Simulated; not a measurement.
# How long does PBE0 take for BSiSbH4?

BSiSbH4 (SMILES [BH2][Sb]=[SiH2]) has 7 atoms, and is taken here as neutral and with spin multiplicity 3, which need not be its ground state. A run at the PBE0/def2-TZVPD level (172 basis functions) needed 12 s, on 1 thread of an Arm Neoverse V2. Every run below took under a minute.

Neighbour distances: Si–Sb 2.39 Å, B–Sb 2.21 Å, Si–H 1.49 to 1.50 Å, B–H 1.21 Å. Single point, run with an electronic-structure code. Settings: def2-TZVPD (172 functions); unrestricted; core potential. PBE0 took 12 s on 1 thread of an Arm Neoverse V2. Result: energy −556.74898 hartree.

Another geometry was used too. Neighbour distances: Si–Sb 2.40 Å, B–Sb 2.12 Å, Si–H 1.46 to 1.47 Å, B–H 1.17 Å. Single point, run with an electronic-structure code. Settings: def2-SVP (78 functions); unrestricted; no search from other starts; core potential. r²SCAN-D4 took 3.6 s on 1 thread of an Arm Neoverse V2. Result: energy −556.81472 hartree.

The PBE0/def2-TZVPD run was launched with `dft run input.yaml --threads 1 --pin off --max-ram 2610MiB --events-out events.jsonl --progress --plain --runs-dir runs`.

Times are wall-clock times, each measured once on a host shared with other jobs, which makes it rough. The times of the program are those of a development build of December 2026. Unless noted, its times include a search for a lower state from other starts. The results hold for the settings shown, and need not be converged.
